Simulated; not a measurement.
The cost of calculations on ZrGe

ZrGe has 2 atoms, and is taken here as neutral and with spin multiplicity 5, which need not be its ground state. A run at the CCSDT(Q)/def2-SVP level (63 basis functions) took 99 s, on 1 thread of an Arm Neoverse V1. Every run below took under five minutes.

Neighbour distances: Zr–Ge 2.46 Å. Single points, run with an electronic-structure code. Settings: core potential.

Method    Basis                       Energy (hartree)  Correlation energy (hartree)  Wall time  Hardware                                            Notes
PBE       def2-SVP (63 functions)     −2123.33778       –                             32 s       1 thread, Arm Neoverse V1                           unrestricted
revPBE    def2-SVP (63 functions)     −2123.52435       –                             33 s       1 thread, Arm Neoverse V1                           unrestricted
B97M-V    def2-SVP (63 functions)     −2123.25454       –                             1.9 min    1 thread, Arm Neoverse V1                           unrestricted
r²SCAN    def2-SVP (63 functions)     −2123.65356       –                             1.8 min    1 thread, Arm Neoverse V1                           unrestricted
HF        def2-SVP (63 functions)     −2121.52730       –                             13 s       1 thread, Arm Neoverse V1                           unrestricted
B3LYP     def2-SVP (63 functions)     −2123.69503       –                             18 s       1 thread, Arm Neoverse V1                           unrestricted
PBE0      def2-SVP (63 functions)     −2123.36196       –                             6.5 s      1 thread, Arm Neoverse V1                           unrestricted
ωB97M-V   def2-SVP (63 functions)     −2123.42685       –                             33 s       1 thread, Arm Neoverse V1                           unrestricted
B2PLYP    def2-SVP (63 functions)     −2123.05105       –                             13 s       1 thread, Arm Neoverse V1                           18 frozen orbitals; unrestricted
RPA@PBE   def2-SVP (63 functions)     −2121.73933       −0.25471                      25 s       1 thread, Arm Neoverse V1                           18 frozen orbitals; unrestricted
CCSD(T)   def2-SVP (63 functions)     −2121.66150       −0.14919                      45 s       1 thread, Arm Neoverse V1                           18 frozen orbitals; restricted open-shell
CCSD(T)   def2-TZVPP (104 functions)  −2121.96467       −0.17447                      54 s       1 × NVIDIA H100 + 2 threads, AMD EPYC 7R13 (Zen 3)  18 frozen orbitals; restricted open-shell
CCSDT(Q)  def2-SVP (63 functions)     −2121.66397       −0.15166                      99 s       1 thread, Arm Neoverse V1                           18 frozen orbitals; restricted open-shell

No ratio to PBE/def2-SVP is drawn for the higher levels, because of different hardware or settings or searches for a lower state. ⟨S²⟩ of the unrestricted determinant reaches 6.62, against 6.00 for a pure spin state. CCSDT(Q)/def2-SVP lies 2.47 millihartree below CCSD(T)/def2-SVP. The T1 diagnostic reaches 0.059, so coupled cluster is less dependable here than usual.

The CCSDT(Q)/def2-SVP run was launched with:
    dft run in.yaml --threads 1 --pin off --events-out ev --progress --plain --max-ram 2393MiB

Each time is the wall time of a single run on a host shared with other jobs, which makes it rough. Other jobs may have used the GPU too. The program was a development build of December 2026, and later builds may differ in speed. Unless noted, its times include a search for a lower state from other starts. Results belong to these settings; their convergence is not shown here.
